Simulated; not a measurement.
# The cost of calculations on Sc3N3

Sc3N3 has 6 atoms, and is taken here with a charge of +1 and with spin multiplicity 2. A run at the CCSD(T)/def2-SVP level (135 basis functions) took 2.5 min, on 4 threads of an Arm Neoverse V2, building on an earlier run.

Neighbour distances: Sc–Sc 2.83 to 3.60 Å, Sc–N 1.81 to 2.12 Å. Single points, computed with an electronic-structure code. Settings: unrestricted; no search from other starts. Hardware for each run: 4 threads of an Arm Neoverse V2.
- PBE-D4 (def2-TZVP, 228 functions; started from an earlier run): 11 s; energy −2445.51158 hartree
- r²SCAN-D4 (def2-TZVP, 228 functions; started from an earlier run): 40 s; energy −2446.15198 hartree
- PBE0-D4 (def2-TZVP, 228 functions): 35 s; energy −2445.55400 hartree
- CCSD(T) (def2-SVP, 135 functions; 18 frozen orbitals; started from an earlier run): 2.5 min; energy −2443.28138 hartree, correlation energy −1.23089 hartree

No ratio to PBE-D4/def2-TZVP is drawn for r²SCAN-D4/def2-TZVP, PBE0-D4/def2-TZVP or CCSD(T)/def2-SVP, because of different settings or a start from an earlier run. The T1 diagnostic reaches 0.047, so coupled cluster is less dependable here than usual.

The CCSD(T)/def2-SVP run was launched with `dft run in.yaml --threads 4 --pin off --events-out ev --progress --plain --max-ram 4787MiB`.

Each time is the wall time of a single run on a host shared with other jobs, which makes it rough. The times of the program are those of a development build of December 2026. Results belong to these settings; their convergence is not shown here.
